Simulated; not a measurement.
# Mg63CuSi32: results and run times by method

The system is a supercell of composition Mg63CuSi32 with a charge of −1 per cell. A run at the HSE06 level (96 atoms, 1×1×1 shifted k mesh) needed 41 s, on one NVIDIA GB200 GPU and 8 threads of an Arm Neoverse V2.

Cell: 96 atoms, edges of 12.649 Å, angles of 90°, 21.08 Å³ per atom. Single point with forces, populations and analysis of states, run with an electronic-structure code. Settings: plane waves to 420 eV with PAW; a 1×1×1 shifted k mesh; no spin polarisation; symmetry off. HSE06 took 41 s on one NVIDIA GB200 GPU and 8 threads of an Arm Neoverse V2. Result: gap 1.03 eV, largest force 0.203 eV/Å.

Starting cell: 96 atoms, edges of 12.649 Å, angles of 90°, 21.08 Å³ per atom. Its atoms' positions may differ from those above. Relaxation of the atoms, computed with an electronic-structure code. Further output: populations. Settings: plane waves to 420 eV with PAW; a 1×1×1 shifted k mesh; no spin polarisation; symmetry off. PBEsol took 7.1 s on one NVIDIA GB200 GPU and 8 threads of an Arm Neoverse V2. Result: gap 0.51 eV.

The HSE06 run was launched with `dft run in.yaml --threads 8 --pin off --max-ram 118750MiB --runs-dir r --events-out ev --progress --plain --backend cuda --devices 0, --max-vram 170GiB`.

Each time is the wall time of a single run on a shared host, where other jobs can slow it. Other jobs may have used the GPU too. The program was a development build of December 2026, and later builds may differ in speed. Gaps lie between the cell's highest filled and lowest empty level on the k mesh. Results belong to these settings; their convergence is not shown here.
